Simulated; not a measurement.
# CH4S2Si: results and run times by method

CH4S2Si has 8 atoms, and is taken here as neutral and with spin multiplicity 1. A run at the CCSD(T)/def2-TZVPP level (213 basis functions) took 81 s, on 2 threads of an Arm Neoverse V1. Every run below took under five minutes.

Neighbour distances include: S–S 2.12 Å, Si–S 2.14 to 2.66 Å, C–S 1.83 Å, Si–C 1.88 Å. Single points, computed with an electronic-structure code. Each one ran with 2 threads of an Arm Neoverse V1.

| Method | Basis | Energy (hartree) | Correlation energy (hartree) | HOMO–LUMO gap (eV) | Dipole (D) | Wall time | Notes |
| --- | --- | --- | --- | --- | --- | --- | --- |
| BLYP-D4 | def2-TZVPP (213 functions) | −1126.43824 | – | 2.51 | – | 3.0 s |  |
| revPBE-D4 | def2-TZVPP (213 functions) | −1126.26216 | – | 2.56 | – | 2.9 s |  |
| B97M-V | def2-TZVPP (213 functions) | −1126.17726 | – | 3.08 | – | 14 s |  |
| r²SCAN-D4 | def2-TZVPP (213 functions) | −1126.34943 | – | 2.90 | 2.26 | 7.5 s | also forces |
| HSE06-D4 | def2-TZVPP (213 functions) | −1125.99015 | – | 3.85 | – | 4.9 s |  |
| PBE0-D4 | def2-TZVPP (213 functions) | −1126.01420 | – | 4.63 | – | 4.7 s |  |
| ωB97X-V | def2-TZVPP (213 functions) | −1126.27469 | – | 9.10 | – | 12 s |  |
| B2PLYP | def2-TZVPP (213 functions) | −1126.03811 | – | – | – | 8.0 s | 16 frozen orbitals |
| MP2 | def2-QZVPP (387 functions) | −1124.97178 | −0.68761 | – | – | 25 s | 16 frozen orbitals |
| RPA@PBE | def2-TZVPP (213 functions) | −1125.28804 | −1.09165 | – | – | 6.5 s | 16 frozen orbitals |
| CCSD(T) | def2-TZVPP (213 functions) | −1124.96964 | −0.71880 | – | – | 81 s | 16 frozen orbitals |

On like hardware and at like settings, B2PLYP/def2-TZVPP took about 2.7 times as long as BLYP-D4/def2-TZVPP, RPA@PBE/def2-TZVPP about 2.2 times and CCSD(T)/def2-TZVPP about 27 times. No ratio to BLYP-D4/def2-TZVPP is drawn for r²SCAN-D4/def2-TZVPP or MP2/def2-QZVPP, since the runs differ in settings.

The CCSD(T)/def2-TZVPP run was launched with `dft run in.yaml --threads 2 --pin off --events-out ev --progress --plain --max-ram 4352MiB`.

Times are wall-clock times, each measured once on a shared host, where other jobs can slow it. The program was a development build of December 2026, and later builds may differ in speed. Unless noted, its times include a search for a lower state from other starts. The results hold for the settings shown, and need not be converged.
